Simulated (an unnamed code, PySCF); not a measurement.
Timings for C4H4O: LDA, CCSD(T) and more

C4H4O (SMILES CC#CC=O) has 9 atoms, and is taken here as neutral and with spin multiplicity 1. A run at the CCSD(T)/def2-TZVPP level (211 basis functions) finished in 1.8 min in the unnamed code, on 2 threads of an Arm Neoverse V1. Every run below took under five minutes.

Neighbour distances: C–O 1.20 Å, C–C 1.21 to 1.45 Å, C–H 1.09 to 1.11 Å. Single points, run with the unnamed code. Hardware for each run: 2 threads of an Arm Neoverse V1.

Method     Basis                       Energy (hartree)  Correlation energy (hartree)  HOMO–LUMO gap (eV)  Dipole (D)  Wall time  Notes
LDA        def2-TZVPP (211 functions)  −228.08875        –                             3.19                –           1.4 s
BLYP-D4    def2-TZVPP (211 functions)  −230.01344        –                             3.39                –           2.4 s
B97M-V     def2-TZVPP (211 functions)  −230.04983        –                             4.15                –           11 s
r²SCAN-D4  def2-TZVPP (211 functions)  −229.93549        –                             3.84                4.10        5.5 s      also forces
BHLYP-D4   def2-TZVPP (211 functions)  −229.93652        –                             8.74                –           3.2 s
HSE06-D4   def2-TZVPP (211 functions)  −229.78528        –                             5.28                –           3.5 s
PBE0-D4    def2-TZVPP (211 functions)  −229.79767        –                             6.07                –           3.0 s
PBE-QIDH   def2-TZVPP (211 functions)  −229.75326        –                             –                   –           6.5 s      5 frozen orbitals
MP2        def2-QZVPP (405 functions)  −229.59977        −0.91007                      –                   –           28 s       5 frozen orbitals
RPA@PBE    def2-TZVPP (211 functions)  −229.97575        −1.34823                      –                   –           6.0 s      5 frozen orbitals
CCSD(T)    def2-TZVPP (211 functions)  −229.59333        −0.91352                      –                   –           1.8 min    5 frozen orbitals

At the same numerical settings on the same kind of machine, PBE-QIDH/def2-TZVPP took about 4.6 times as long as LDA/def2-TZVPP, RPA@PBE/def2-TZVPP about 4.3 times and CCSD(T)/def2-TZVPP about 78 times. No ratio to LDA/def2-TZVPP is drawn for r²SCAN-D4/def2-TZVPP or MP2/def2-QZVPP, since the runs differ in settings.

Another geometry was used too. Neighbour distances: C–O 1.20 Å, C–C 1.21 to 1.44 Å, C–H 1.09 to 1.11 Å. NMR calculations, computed with PySCF 2.14.0 (with in-house routines). Settings: density fitting. Hardware for each run: 1 thread of an Arm Neoverse V1.

Method  Basis                     Mean C shielding (ppm)  Mean H shielding (ppm)  HOMO–LUMO gap (eV)  Notes
LDA     STO-3G (29 functions)     162.3                   28.89                   2.91                also field gradients and a triplet excitation
PBE0    pcSseg-1 (105 functions)  93.2                    27.65                   6.06

The CCSD(T)/def2-TZVPP run was launched with:
    dft run in.yaml --threads 2 --pin off --events-out ev --progress --plain --max-ram 4352MiB

Each time is the wall time of a single run on a shared host, where other jobs can slow it. The times of the unnamed code are those of a development build of December 2026. Unless noted, its times include a search for a lower state from other starts. Results belong to these settings; their convergence is not shown here.
